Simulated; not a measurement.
The cost of calculations on C4H3FO2Se

C4H3FO2Se (SMILES O=C1C=C(F)[Se]CO1) has 11 atoms, and is taken here as neutral and with spin multiplicity 1. A run at the CCSD(T)/def2-SVP level (145 basis functions) needed 26 s, on 4 threads of an Intel Xeon Platinum 8488C (Sapphire Rapids). Every run below took under a minute.

Neighbour distances include: C–Se 1.90 to 1.99 Å, C–F 1.33 Å, C–O 1.20 to 1.39 Å, C–C 1.35 to 1.47 Å. Single points, run with an electronic-structure code. Each one ran with 4 threads of an Intel Xeon Platinum 8488C (Sapphire Rapids).

Method   Basis                       Energy (hartree)  Correlation energy (hartree)  Wall time  Notes
MP2      def2-TZVPP (307 functions)  −2803.95459       −1.60216                      7.5 s      16 frozen orbitals
CCSD(T)  def2-SVP (145 functions)    −2802.93326       −1.36367                      26 s       16 frozen orbitals

No cost ratio is given, since the runs differ in settings.

Another geometry was used too. Neighbour distances include: C–Se 1.88 to 1.99 Å, C–F 1.33 Å, C–O 1.20 to 1.38 Å, C–C 1.34 to 1.47 Å. Single point, computed with an electronic-structure code. Settings: def2-SVP (145 functions); no search from other starts. r²SCAN-D4 took 1.2 s on 4 threads of an Intel Xeon Platinum 8488C (Sapphire Rapids). Result: energy −2805.24516 hartree.

The CCSD(T)/def2-SVP run was launched with:
    dft run input.yaml --threads 4 --pin off --max-ram 7830MiB --events-out events.jsonl --progress --plain --runs-dir runs

Times are wall-clock times, each measured once on a shared host, where other jobs can slow it. The program was a development build of December 2026, and later builds may differ in speed. Unless noted, its times include a search for a lower state from other starts. Results belong to these settings; their convergence is not shown here.
